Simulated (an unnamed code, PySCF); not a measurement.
Timings for C6H3BrF2: r²SCAN, CCSD(T) and more

C6H3BrF2 (SMILES FC=C1C(F)=CC1=CBr) has 12 atoms, and is taken here as neutral and with spin multiplicity 1. A run at the CCSD(T)/def2-SVP level (159 basis functions) needed 78 s in the unnamed code, on 4 threads of an Arm Neoverse V2.

Neighbour distances: C–Br 1.88 Å, C–F 1.31 to 1.33 Å, C–C 1.34 to 1.50 Å, C–H 1.09 to 1.10 Å. Single points, computed with the unnamed code. Hardware for each run: 4 threads of an Arm Neoverse V2.

Method   Basis                       Energy (hartree)  Correlation energy (hartree)  Wall time  Notes
MP2      def2-TZVPP (338 functions)  −3001.98383       −1.69263                      14 s       17 frozen orbitals
CCSD(T)  def2-SVP (159 functions)    −3000.91597       −1.44668                      78 s       17 frozen orbitals

No cost ratio is given, since the runs differ in settings.

Another geometry was used too. Neighbour distances: C–Br 1.88 Å, C–F 1.32 to 1.33 Å, C–C 1.32 to 1.50 Å, C–H 1.07 to 1.08 Å. TDDFT calculation with polarisability, computed with PySCF 2.14.0 (with in-house routines). Settings: def2-SVPD (231 functions); density fitting; PBE0 (6 singlets and 2 triplets). Result: lowest singlet excitation 4.54 eV, HOMO–LUMO gap 5.53 eV.

Neighbour distances: C–Br 1.88 Å, C–F 1.32 to 1.33 Å, C–C 1.32 to 1.50 Å, C–H 1.07 to 1.08 Å. Single point, run with the unnamed code. Settings: def2-SVP (159 functions); no search from other starts. r²SCAN-D4 took 2.4 s on 4 threads of an Arm Neoverse V2. Result: energy −3003.30989 hartree.

The CCSD(T)/def2-SVP run was launched with:
    dft run input.yaml --threads 4 --pin off --max-ram 7830MiB --events-out events.jsonl --progress --plain --runs-dir runs

Times are wall-clock times, each measured once on a host shared with other jobs, which makes it rough. The times of the unnamed code are those of a development build of December 2026. Unless noted, its times include a search for a lower state from other starts. Results belong to these settings; their convergence is not shown here.
